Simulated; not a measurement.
# How long does HSE06 take for Sn15HSe16?

The system is a supercell of composition Sn15HSe16 with a charge of −1 per cell. A run at the HSE06 level (32 atoms, 1×1×1 shifted k mesh) finished in 32 s, on one NVIDIA H100 GPU and 2 threads of an AMD EPYC 7R13 (Zen 3), building on an earlier run. Every run below took under a minute.

Cell: 32 atoms, edges of 11.812, 8.416 and 9.117 Å, angles of 90°, 28.32 Å³ per atom. Single points with forces, run with an electronic-structure code. Settings: a 1×1×1 shifted k mesh; no spin polarisation. Hardware for each run: one NVIDIA H100 GPU and 2 threads of an AMD EPYC 7R13 (Zen 3).

| Method | Basis | Gap (eV) | Largest force (eV/Å) | Wall time | Notes |
| --- | --- | --- | --- | --- | --- |
| PBE | PAW (an earlier set), 550 eV | 1.69 | 0.020 | 15 s |  |
| r²SCAN | PAW (an earlier set), 500 eV | 1.99 | 0.353 | 15 s |  |
| HSE06 | PAW (an earlier set), 420 eV | – | 0.329 | 32 s | started from an earlier run; also populations and analysis of states |

No ratio to PBE is drawn for r²SCAN or HSE06, since the runs differ in settings. At one k point in this cell, the results of HSE06 may be off. A busy host probably lengthened the run of HSE06.

Times are wall-clock times, each measured once on a host shared with other jobs, which makes it rough. Other jobs may have used the GPU too. The program was a development build of December 2026, and later builds may differ in speed. Gaps lie between the cell's highest filled and lowest empty level on the k mesh. The 1×1×1 mesh is coarse, and a denser one would cost more. Results belong to these settings; their convergence is not shown here.
